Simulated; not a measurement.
# Sr7Ti8SbO24 at 2 levels of theory: results, times and hardware

The system is a supercell of composition Sr7Ti8SbO24 with a charge of −1 per cell. A run at the HSE06 level (40 atoms, 1×1×1 shifted k mesh) took 11 s, on one NVIDIA GB200 GPU and 8 threads of an Arm Neoverse V2. Every run below took under a minute.

Cell: 40 atoms, edges of 7.783 Å, angles of 90°, 11.79 Å³ per atom. Single point with forces, populations and analysis of states, run with an electronic-structure code. Settings: plane waves to 420 eV with PAW; a 1×1×1 shifted k mesh; no spin polarisation; symmetry off. HSE06 took 11 s on one NVIDIA GB200 GPU and 8 threads of an Arm Neoverse V2. Result: gap 0.45 eV, largest force 0.702 eV/Å.

At one k point in this cell, the results of HSE06 may be off. The forces show that the atoms are well away from equilibrium.

Starting cell: 40 atoms, edges of 7.783 Å, angles of 90°, 11.79 Å³ per atom. Its atoms' positions may differ from those above. Relaxation of the atoms, run with an electronic-structure code. Further output: populations. Settings: plane waves to 420 eV with PAW; a 1×1×1 shifted k mesh; no spin polarisation; symmetry off. PBEsol took 9.9 s on one NVIDIA GB200 GPU and 8 threads of an Arm Neoverse V2. Result: gap 0.06 eV.

The HSE06 run was launched with `dft run in.yaml --threads 8 --pin off --max-ram 118750MiB --runs-dir r --events-out ev --progress --plain --backend cuda --devices 0, --max-vram 170GiB`.

Each time is the wall time of a single run on a shared host, where other jobs can slow it. Other jobs may have used the GPU too. The times of the program are those of a development build of December 2026. Gaps lie between the cell's highest filled and lowest empty level on the k mesh. The 1×1×1 mesh is coarse, and a denser one would cost more. Results belong to these settings; their convergence is not shown here.
